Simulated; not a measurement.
C2H4Se at 2 levels of theory: results, times and hardware

C2H4Se has 7 atoms, and is taken here with a charge of +1 and with spin multiplicity 2. A run at the B2GP-PLYP/STO-3G level (32 basis functions) needed 3.7 s, on 2 threads of an AMD EPYC. Every run below took under ten seconds.

Neighbour distances: C–Se 1.75 Å, C–C 1.48 Å, C–H 1.09 to 1.10 Å. Single points, run with an electronic-structure code. Settings: unrestricted. Hardware for each run: 2 threads of an AMD EPYC.

Method       Basis                         Energy (hartree)  Wall time  Notes
BLYP-D3(BJ)  x2c-TZVPPall (166 functions)  −2508.28732       9.0 s      density fitting
B2GP-PLYP    STO-3G (32 functions)         −2451.69127       3.7 s      11 frozen orbitals

No ratio is drawn from the two times, since the runs differ in settings.

The B2GP-PLYP/STO-3G run was launched with:
    dft run in.yaml --threads 2 --pin off --events-out ev --progress --plain --max-ram 4352MiB

Each time is the wall time of a single run on a shared host, where other jobs can slow it. The times of the program are those of a development build of December 2026. Unless noted, its times include a search for a lower state from other starts. Results belong to these settings; their convergence is not shown here.
